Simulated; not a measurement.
# CH4BeSn: results and run times by method

CH4BeSn (SMILES [CH3][Be][SnH]) has 7 atoms, and is taken here as neutral and with spin multiplicity 1. A run at the CCSD(T)/def2-TZVPP level (156 basis functions) finished in 2.4 min, on 1 thread of an AMD EPYC (Zen 3).

Neighbour distances: Be–Sn 2.51 Å, Be–C 1.69 Å, Sn–H 1.81 Å, C–H 1.11 Å. Single points, run with an electronic-structure code. Settings: core potential. Each run used 1 thread of an AMD EPYC (Zen 3).

| Method | Basis | Energy (hartree) | Correlation energy (hartree) | HOMO–LUMO gap (eV) | Dipole (D) | Wall time | Notes |
| --- | --- | --- | --- | --- | --- | --- | --- |
| PBE0 | def2-TZVPD (151 functions) | −269.46294 | – | 2.66 | 0.77 | 8.1 s | also forces |
| CCSD(T) | def2-TZVPP (156 functions) | −268.77174 | −0.60038 | – | – | 2.4 min | 5 frozen orbitals |

No cost ratio is given, since the runs differ in settings.

Another geometry was used too. Neighbour distances: Be–Sn 2.47 Å, Be–C 1.75 Å, Sn–H 1.79 Å, C–H 1.09 Å. Single point, run with an electronic-structure code. Settings: def2-SVP (69 functions); no search from other starts; core potential. r²SCAN-D4 took 4.2 s on 1 thread of an AMD EPYC (Zen 3). Result: energy −269.49743 hartree.

The CCSD(T)/def2-TZVPP run was launched with `dft run input.yaml --threads 1 --pin off --max-ram 2610MiB --events-out events.jsonl --progress --plain --runs-dir runs`.

Each time is the wall time of a single run on a shared host, where other jobs can slow it. The times of the program are those of a development build of December 2026. Unless noted, its times include a search for a lower state from other starts. The results hold for the settings shown, and need not be converged.
